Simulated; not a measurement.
# The cost of calculations on C8H14ClNOTi

C8H14ClNOTi has 26 atoms, and is taken here as neutral and with spin multiplicity 1. A run at the CCSD(T)/def2-TZVPP level (612 basis functions) finished in 2.0 min, on one NVIDIA H100 GPU and 11 threads of an AMD EPYC 7R13 (Zen 3).

Neighbour distances include: Ti–Cl 2.28 Å, Ti–O 1.77 Å, Ti–N 1.88 Å, Ti–C 2.36 to 2.91 Å. Single points, run with an electronic-structure code. Hardware for each run: one NVIDIA H100 GPU and 11 threads of an AMD EPYC 7R13 (Zen 3).

| Method | Basis | Energy (hartree) | Correlation energy (hartree) | HOMO–LUMO gap (eV) | Dipole (D) | Wall time | Notes |
| --- | --- | --- | --- | --- | --- | --- | --- |
| LDA | def2-TZVPP (612 functions) | −1745.88396 | – | 2.71 | – | 2.5 s |  |
| revPBE-D4 | def2-TZVPP (612 functions) | −1753.03686 | – | 2.83 | – | 2.3 s |  |
| B97M-V | def2-TZVPP (612 functions) | −1752.93517 | – | 3.15 | – | 3.7 s |  |
| r²SCAN-D4 | def2-TZVPP (612 functions) | −1752.97984 | – | 3.08 | 3.84 | 3.1 s | also forces |
| HSE06-D4 | def2-TZVPP (612 functions) | −1752.37022 | – | 4.13 | – | 3.1 s |  |
| PBE0-D4 | def2-TZVPP (612 functions) | −1752.41258 | – | 4.90 | – | 2.6 s |  |
| r²SCAN0-D4 | def2-TZVPP (612 functions) | −1752.88268 | – | 5.10 | – | 2.9 s |  |
| B2PLYP | def2-TZVPP (612 functions) | −1752.60170 | – | – | – | 4.4 s | 20 frozen orbitals |
| MP2 | def2-QZVPP (1153 functions) | −1751.28288 | −2.62696 | – | – | 8.0 s | 20 frozen orbitals |
| RPA@PBE | def2-TZVPP (612 functions) | −1752.31292 | −3.87998 | – | – | 6.5 s | 20 frozen orbitals |
| CCSD(T) | def2-TZVPP (612 functions) | −1751.23992 | −2.63089 | – | – | 2.0 min | 20 frozen orbitals |

No ratio to LDA/def2-TZVPP is drawn for the higher levels, because of different settings or a GPU on a shared host.

The CCSD(T)/def2-TZVPP run was launched with `dft run in.yaml --threads 11 --pin off --events-out ev --progress --plain --max-ram 110592MiB --backend cuda --devices 0, --max-vram 75GiB`.

Times are wall-clock times, each measured once on a host shared with other jobs, which makes it rough. The program was a development build of December 2026, and later builds may differ in speed. Unless noted, its times include a search for a lower state from other starts. Results belong to these settings; their convergence is not shown here.
